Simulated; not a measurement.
# How long does r²SCAN take for Li2Fe?

The system is a crystal of composition Li2Fe. A run at the r²SCAN level (3 atoms, 5×5×7 k mesh) took 1.9 s, on 1 thread of an Intel Xeon 6975P-C (Granite Rapids). Every run below took under a minute.

Starting cell: 3 atoms, space group P6/mmm, edges of 3.681, 3.681 and 2.906 Å, angles of 90°, 90° and 120°, 11.36 Å³ per atom. Relaxation of cell and atoms, run with an electronic-structure code. Further output: populations. Settings: plane waves to 420 eV with PAW; a 6×6×6 k mesh; spin-polarised. PBE took 38 s on 1 thread of an Arm Neoverse V1. Result: relaxed volume 13.81 Å³/atom, no gap, net moment 2.53 μB.

Another cell: 3 atoms, space group P6/mmm, edges of 4.064, 4.064 and 2.622 Å, angles of 90°, 90° and 120°, 12.50 Å³ per atom. Single point with forces and stress, run with an electronic-structure code. Settings: plane waves to 500 eV with PAW; a 5×5×7 k mesh; no spin polarisation. r²SCAN took 1.9 s on 1 thread of an Intel Xeon 6975P-C (Granite Rapids). Result: no gap, pressure −2.9 GPa.

The r²SCAN run was launched with `dft run input.yaml --threads 1 --pin off --max-ram 2560MiB --backend cpu --events-out ev --progress --plain --runs-dir out`.

Times are wall-clock times, each measured once on a host shared with other jobs, which makes it rough. The times of the program are those of a development build of December 2026. Results belong to these settings; their convergence is not shown here.
